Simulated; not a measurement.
# What PBE and CCSDT(Q) cost for MoGe

MoGe has 2 atoms, and is taken here as neutral and with spin multiplicity 3, which need not be its ground state. A run at the CCSDT(Q)/def2-TZVPP level (104 basis functions) needed 31 s, on one NVIDIA H100 GPU and 2 threads of an AMD EPYC 7R13 (Zen 3). Every run below took under a minute.

Neighbour distances: Mo–Ge 2.46 Å. Single points, computed with an electronic-structure code. Settings: def2-TZVPP (104 functions); unrestricted; core potential.

| Method | Energy (hartree) | Correlation energy (hartree) | Wall time | Hardware | Notes |
| --- | --- | --- | --- | --- | --- |
| PBE | −2144.79186 | – | 12 s | 1 × NVIDIA H100 + 2 threads, AMD EPYC 7R13 (Zen 3) |  |
| r²SCAN | −2145.10345 | – | 38 s | 1 × NVIDIA H100 + 2 threads, AMD EPYC 7R13 (Zen 3) |  |
| HF | −2142.88266 | – | 30 s | 1 thread, AMD EPYC 7R13 (Zen 3) |  |
| B3LYP | −2145.14384 | – | 33 s | 1 × NVIDIA H100 + 2 threads, AMD EPYC 7R13 (Zen 3) |  |
| PBE0 | −2144.80699 | – | 17 s | 1 × NVIDIA H100 + 2 threads, AMD EPYC 7R13 (Zen 3) |  |
| ωB97M-V | −2144.86543 | – | 13 s | 1 × NVIDIA H100 + 2 threads, AMD EPYC 7R13 (Zen 3) |  |
| B2PLYP | −2144.48002 | – | 6.5 s | 1 × NVIDIA H100 + 2 threads, AMD EPYC 7R13 (Zen 3) | 18 frozen orbitals |
| RPA@PBE | −2143.19690 | −0.45098 | 12 s | 1 × NVIDIA H100 + 2 threads, AMD EPYC 7R13 (Zen 3) | 18 frozen orbitals |
| CCSD(T) | −2143.08699 | −0.20430 | 13 s | 1 × NVIDIA H100 + 2 threads, AMD EPYC 7R13 (Zen 3) | 18 frozen orbitals |
| CCSDT(Q) | −2143.09367 | −0.21098 | 31 s | 1 × NVIDIA H100 + 2 threads, AMD EPYC 7R13 (Zen 3) | 18 frozen orbitals |

No ratio to PBE is drawn for the higher levels, because of searches for a lower state. ⟨S²⟩ of the unrestricted determinant reaches 4.72, against 2.00 for a pure spin state. CCSDT(Q) lies 6.68 millihartree below CCSD(T). The T1 diagnostic reaches 0.091, so coupled cluster is less dependable here than usual.

The CCSDT(Q) run was launched with `dft run in.yaml --threads 2 --pin off --events-out ev --progress --plain --max-ram 23808MiB --backend cuda --devices 0, --max-vram 18GiB`.

Times are wall-clock times, each measured once on a host shared with other jobs, which makes it rough. Other jobs may have used the GPU too. The program was a development build of December 2026, and later builds may differ in speed. Unless noted, its times include a search for a lower state from other starts. The results hold for the settings shown, and need not be converged.
